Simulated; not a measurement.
# C4H10BFO2: results and run times by method

C4H10BFO2 has 18 atoms, and is taken here as neutral and with spin multiplicity 1. A run at the CCSD(T)/def2-TZVPP level took 16 s, on one NVIDIA H100 GPU and 4 threads of an AMD EPYC 7R13 (Zen 3). Every run below took under a minute.

Neighbour distances include: B–F 1.34 Å, C–O 1.41 to 1.42 Å, B–O 1.35 Å, C–C 1.51 Å. Single points, computed with an electronic-structure code. Settings: def2-TZVPP.

| Method | Energy (hartree) | Dipole (D) | Wall time | Hardware | Notes |
| --- | --- | --- | --- | --- | --- |
| LDA | −430.44863 | 2.11 | 1.5 s | 8 threads, Intel Xeon 6975P-C (Granite Rapids) | also forces |
| PBE-D4 | −433.41636 | 2.02 | 1.9 s | 8 threads, Intel Xeon 6975P-C (Granite Rapids) | also forces |
| B97M-V | −433.86172 | 2.01 | 5.9 s | 8 threads, Intel Xeon 6975P-C (Granite Rapids) | also forces |
| r²SCAN-D4 | −433.70013 | 2.07 | 3.2 s | 8 threads, Intel Xeon 6975P-C (Granite Rapids) | also forces |
| B3LYP-D4 | −433.96149 | 2.11 | 4.1 s | 8 threads, Intel Xeon 6975P-C (Granite Rapids) | also forces |
| PBE0-D4 | −433.45019 | 2.10 | 4.1 s | 8 threads, Intel Xeon 6975P-C (Granite Rapids) | also forces |
| ωB97M-V | −433.76090 | 2.11 | 7.3 s | 8 threads, Intel Xeon 6975P-C (Granite Rapids) | also forces |
| B2PLYP | −433.60328 | – | 6.1 s | 8 threads, Intel Xeon 6975P-C (Granite Rapids) |  |
| MP2 | −432.99845 | – | 5.2 s | 8 threads, Intel Xeon 6975P-C (Granite Rapids) |  |
| CCSD(T) | −433.10819 | – | 16 s | 1 × NVIDIA H100 + 4 threads, AMD EPYC 7R13 (Zen 3) |  |

On like hardware and at like settings, r²SCAN-D4 took about 1.7 times as long as PBE-D4, and ωB97M-V about 3.8 times. No ratio to PBE-D4 is drawn for B2PLYP, MP2 or CCSD(T), since the runs differ in hardware or settings.

The MP2 run was launched with `dft run input.yaml --threads 8 --pin off --max-ram 18432MiB --backend cpu --events-out ev --progress --plain --runs-dir out`.

Each time is the wall time of a single run on a shared host, where other jobs can slow it. Other jobs may have used the GPU too. The times of the program are those of a development build of December 2026. Unless noted, its times include a search for a lower state from other starts. Results belong to these settings; their convergence is not shown here.
